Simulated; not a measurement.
Mo16Si: results and run times by method

The system is a supercell of composition Mo16Si. A run at the r²SCAN level (17 atoms, 3×3×3 k mesh) took 6.1 s, on 8 threads of an Intel Xeon 6975P-C (Granite Rapids). Every run below took under ten seconds.

Cell: 17 atoms, edges of 6.323 Å, angles of 90°, 14.87 Å³ per atom. Single points with forces, run with an electronic-structure code. Settings: a 3×3×3 k mesh; no spin polarisation. Each run used 8 threads of an Intel Xeon 6975P-C (Granite Rapids).

Method  Basis                         Gap (eV)  Largest force (eV/Å)  Wall time
LDA     PAW (an earlier set), 420 eV  none      0.332                 3.4 s
PBEsol  PAW (an earlier set), 420 eV  none      0.222                 3.5 s
r²SCAN  PAW (an earlier set), 500 eV  none      0.104                 6.1 s

No ratio to LDA is drawn for r²SCAN, since the runs differ in settings.

The r²SCAN run was launched with:
    dft run input.yaml --threads 8 --pin off --max-ram 18841MiB --backend cpu --events-out ev --progress --plain --runs-dir out

Times are wall-clock times, each measured once on a shared host, where other jobs can slow it. The times of the program are those of a development build of December 2026. The results hold for the settings shown, and need not be converged.
